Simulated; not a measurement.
# What HF and r²SCAN cost for GeSiH2Br2

GeSiH2Br2 (SMILES [Br][GeH]1[SiH-][Br+]1) has 6 atoms, and is taken here as neutral and with spin multiplicity 1. A run at the r²SCAN-D4/def2-SVP level (124 basis functions) needed 3.0 s, on 2 threads of an Arm Neoverse V1.

Neighbour distances include: Ge–Br 2.37 to 2.74 Å, Si–Br 2.45 Å, Ge–Si 2.61 Å, Ge–H 1.64 Å. Single points, computed with an electronic-structure code. Each one ran with 2 threads of an Arm Neoverse V1.

| Method | Basis | Energy (hartree) | Wall time | Notes |
| --- | --- | --- | --- | --- |
| r²SCAN-D4 | def2-SVP (124 functions) | −7515.01762 | 3.0 s | no search from other starts |
| HF | STO-3G (65 functions) | −7427.86853 | 0.60 s |  |

No ratio is drawn from the two times, since the runs differ in settings.

The r²SCAN-D4/def2-SVP run was launched with `dft run input.yaml --threads 2 --pin off --max-ram 4350MiB --events-out events.jsonl --progress --plain --runs-dir runs`.

Each time is the wall time of a single run on a shared host, where other jobs can slow it. The program was a development build of December 2026, and later builds may differ in speed. Unless noted, its times include a search for a lower state from other starts. Results belong to these settings; their convergence is not shown here.
